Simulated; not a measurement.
# Timings for CH2MgOSi: HF and r²SCAN

CH2MgOSi (SMILES [CH+]1[Mg-]2[O][SiH]12) has 6 atoms, and is taken here as neutral and with spin multiplicity 1. A run at the r²SCAN-D4/def2-SVP level (74 basis functions) finished in 1.3 s, on 2 threads of an Arm Neoverse V1. Every run below took under ten seconds.

Neighbour distances include: Mg–Si 2.56 Å, Si–O 1.55 Å, Si–C 1.83 Å, Mg–O 2.06 Å. Single points, computed with an electronic-structure code. Each one ran with 2 threads of an Arm Neoverse V1.
- r²SCAN-D4 (def2-SVP, 74 functions; no search from other starts): 1.3 s; energy −603.68750 hartree
- HF (STO-3G, 30 functions): 0.12 s; energy −594.92554 hartree

No cost ratio is given, since the runs differ in settings.

The r²SCAN-D4/def2-SVP run was launched with `dft run input.yaml --threads 2 --pin off --max-ram 4350MiB --events-out events.jsonl --progress --plain --runs-dir runs`.

Each time is the wall time of a single run on a host shared with other jobs, which makes it rough. The program was a development build of December 2026, and later builds may differ in speed. Unless noted, its times include a search for a lower state from other starts. Results belong to these settings; their convergence is not shown here.
